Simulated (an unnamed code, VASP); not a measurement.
# NaAlBP2H3O10: results and run times by method

The system is a periodic cell of composition NaAlBP2H3O10. A run at the r²SCAN level (36 atoms, 4×4×3 k mesh) needed 2.3 min in the unnamed code, on 1 thread of an Intel Xeon Platinum 8259CL (Cascade Lake).

Cell: 36 atoms, space group C2/c, edges of 6.651, 6.651 and 9.113 Å, angles of 111.1°, 111.1° and 74.8°, 9.63 Å³ per atom. Single points with forces, stress, populations and field gradients, computed with the unnamed code. Settings: a 4×4×3 k mesh; no spin polarisation. Hardware for each run: 1 thread of an Intel Xeon Platinum 8259CL (Cascade Lake).

| Method | Basis | Gap (eV) | Pressure (GPa) | Largest force (eV/Å) | Wall time | Notes |
| --- | --- | --- | --- | --- | --- | --- |
| PBE | PAW, 420 eV | 5.81 | 0.5 | 0.154 | 70 s |  |
| r²SCAN | PAW, 500 eV | 6.50 | −5.4 | 0.519 | 2.3 min | also fields on a grid |

No ratio is drawn from the two times, since the runs differ in settings.

The cell is the same as above. Single point with forces, stress and field gradients, run with VASP 6.6.1. Settings: plane waves to 580 eV with PAW (Al, B, H, Na_pv, O, P); a 4×4×3 k mesh; no spin polarisation. r²SCAN result: gap 6.50 eV, pressure −6.2 GPa, largest force 0.549 eV/Å.

The forces show that the atoms are well away from equilibrium.

The r²SCAN (unnamed code) run was launched with `dft run input.yaml --threads 1 --pin off --max-ram 2560MiB --backend cpu --events-out ev --progress --plain --runs-dir out`.

Each time is the wall time of a single run on a shared host, where other jobs can slow it. The unnamed code was a development build of December 2026, and later builds may differ in speed. Gaps are read on the k mesh, which can miss the band edges. Results belong to these settings; their convergence is not shown here.
